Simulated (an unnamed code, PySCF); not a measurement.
# How long does PBE0 take for C5H10O3?

C5H10O3 (SMILES COC1OCOC1C) has 18 atoms, and is taken here as neutral and with spin multiplicity 1. A TDDFT calculation at the PBE0/def2-SVPD level (249 basis functions) took 53 s in PySCF, on 1 thread of an Intel Xeon Platinum 8488C (Sapphire Rapids).

Neighbour distances: C–O 1.39 to 1.42 Å, C–C 1.52 to 1.56 Å, C–H 1.09 to 1.11 Å. Single points, computed with the unnamed code. Each one ran with 4 threads of an Arm Neoverse V1.

| Method | Basis | Energy (hartree) | Notes |
| --- | --- | --- | --- |
| r²SCAN-D4 | def2-SVP (162 functions) | −421.65009 | no search from other starts |
| HF | STO-3G (50 functions) | −414.41316 |  |

Neighbour distances: C–O 1.39 to 1.42 Å, C–C 1.52 to 1.56 Å, C–H 1.09 to 1.11 Å. TDDFT calculation with polarisability, run with PySCF 2.14.0 (with in-house routines). Settings: def2-SVPD (249 functions); density fitting. PBE0 (6 singlets and 2 triplets) took 53 s on 1 thread of an Intel Xeon Platinum 8488C (Sapphire Rapids). Result: lowest singlet excitation 7.13 eV, HOMO–LUMO gap 8.23 eV.

The r²SCAN-D4/def2-SVP run was launched with `dft run input.yaml --threads 4 --pin off --max-ram 7830MiB --events-out events.jsonl --progress --plain --runs-dir runs`.

Times are wall-clock times, each measured once on a shared host, where other jobs can slow it. The unnamed code was a development build of December 2026. Results belong to these settings; their convergence is not shown here.
